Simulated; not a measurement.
# CdAl2Se4: results and run times by method

The system is a crystal of composition CdAl2Se4. A run at the r²SCAN level (14 atoms, 5×5×5 k mesh) took 50 s, on 1 thread of an Intel Xeon Platinum 8488C (Sapphire Rapids). Every run below took under a minute.

Cell: 14 atoms, space group Fd-3m, edges of 7.668 Å, angles of 60°, 22.77 Å³ per atom. Single points with forces, stress, populations and field gradients, computed with an electronic-structure code. Settings: a 5×5×5 k mesh; no spin polarisation. Each one ran with 1 thread of an Intel Xeon Platinum 8488C (Sapphire Rapids).

| Method | Basis | Gap (eV) | Pressure (GPa) | Largest force (eV/Å) | Wall time |
| --- | --- | --- | --- | --- | --- |
| PBE | PAW, 420 eV | 1.45 | 2.1 | 0.041 | 28 s |
| r²SCAN | PAW, 500 eV | 2.09 | 0.5 | 0.067 | 50 s |

No cost ratio is given, since the runs differ in settings.

The r²SCAN run was launched with `dft run input.yaml --threads 1 --pin off --max-ram 2560MiB --backend cpu --events-out ev --progress --plain --runs-dir out`.

Times are wall-clock times, each measured once on a host shared with other jobs, which makes it rough. The program was a development build of December 2026, and later builds may differ in speed. Gaps are read on the k mesh, which can miss the band edges. Results belong to these settings; their convergence is not shown here.
